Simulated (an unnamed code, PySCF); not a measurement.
# The cost of calculations on C3H3F3S

C3H3F3S (SMILES CC(=S)C(F)(F)F) has 10 atoms, and is taken here as neutral and with spin multiplicity 1. A run at the CCSD(T)/def2-SVP level (117 basis functions) needed 18 s in the unnamed code, on 2 threads of an Intel Xeon Platinum 8488C (Sapphire Rapids).

Neighbour distances: C–S 1.62 Å, C–F 1.32 to 1.35 Å, C–C 1.49 to 1.53 Å, C–H 1.10 Å. Single points, run with the unnamed code. Each one ran with 2 threads of an Intel Xeon Platinum 8488C (Sapphire Rapids).

| Method | Basis | Energy (hartree) | Correlation energy (hartree) | Wall time | Notes |
| --- | --- | --- | --- | --- | --- |
| MP2 | def2-TZVPP (270 functions) | −812.76894 | −1.39939 | 9.0 s | 11 frozen orbitals |
| CCSD(T) | def2-SVP (117 functions) | −811.87925 | −1.15101 | 18 s | 11 frozen orbitals |

No cost ratio is given, since the runs differ in settings.

Another geometry was used too. Neighbour distances: C–S 1.61 Å, C–F 1.33 to 1.35 Å, C–C 1.48 to 1.52 Å, C–H 1.09 Å. TDDFT calculation with polarisability, run with PySCF 2.14.0 (with in-house routines). Settings: def2-SVPD (180 functions); density fitting; PBE0 (6 singlets and 2 triplets). Result: lowest singlet excitation 2.33 eV, HOMO–LUMO gap 4.16 eV.

Neighbour distances: C–S 1.61 Å, C–F 1.33 to 1.35 Å, C–C 1.48 to 1.52 Å, C–H 1.09 Å. Single point, computed with the unnamed code. Settings: def2-SVP (117 functions); no search from other starts. r²SCAN-D4 took 1.6 s on 2 threads of an Intel Xeon Platinum 8488C (Sapphire Rapids). Result: energy −813.17619 hartree.

The CCSD(T)/def2-SVP run was launched with `dft run input.yaml --threads 2 --pin off --max-ram 4350MiB --events-out events.jsonl --progress --plain --runs-dir runs`.

Times are wall-clock times, each measured once on a host shared with other jobs, which makes it rough. The unnamed code was a development build of December 2026, and later builds may differ in speed. Unless noted, its times include a search for a lower state from other starts. The results hold for the settings shown, and need not be converged.
